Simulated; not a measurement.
# Hf4 at 8 levels of theory: results, times and hardware

Hf4 has 4 atoms, and is taken here with a charge of −1 and with spin multiplicity 4, which need not be its ground state. A run at the RPA@PBE/def2-TZVPD level (172 basis functions) finished in 14 s, on 4 threads of an Arm Neoverse V2, building on an earlier run.

Neighbour distances: Hf–Hf 2.81 to 2.85 Å. Single points, run with an electronic-structure code. Settings: def2-TZVPD (172 functions); unrestricted; no search from other starts; core potential; started from an earlier run. Hardware for each run: 4 threads of an Arm Neoverse V2.

| Method | Energy (hartree) | Correlation energy (hartree) | Wall time | Notes |
| --- | --- | --- | --- | --- |
| PBE-D4 | −191.97111 | – | 19 s |  |
| revPBE-D4 | −192.08660 | – | 18 s |  |
| r²SCAN-D4 | −191.92359 | – | 51 s |  |
| B3LYP-D4 | −191.88713 | – | 33 s |  |
| HSE06-D4 | −191.78542 | – | 24 s |  |
| PBE0-D4 | −191.78565 | – | 26 s |  |
| MP2 | −190.72302 | −1.13701 | 26 s | no frozen orbitals |
| RPA@PBE | −191.21202 | −1.79786 | 14 s | no frozen orbitals |

No ratio to PBE-D4 is drawn for the higher levels, because of a start from an earlier run. The highest filled level lies above zero in at least one run, where the extra charge is then held only by the finite basis. ⟨S²⟩ of the unrestricted determinant reaches 7.03, against 3.75 for a pure spin state.

The RPA@PBE run was launched with `dft run in.yaml --threads 4 --pin off --events-out ev --progress --plain --max-ram 3916MiB`.

Each time is the wall time of a single run on a host shared with other jobs, which makes it rough. The times of the program are those of a development build of December 2026. Results belong to these settings; their convergence is not shown here.
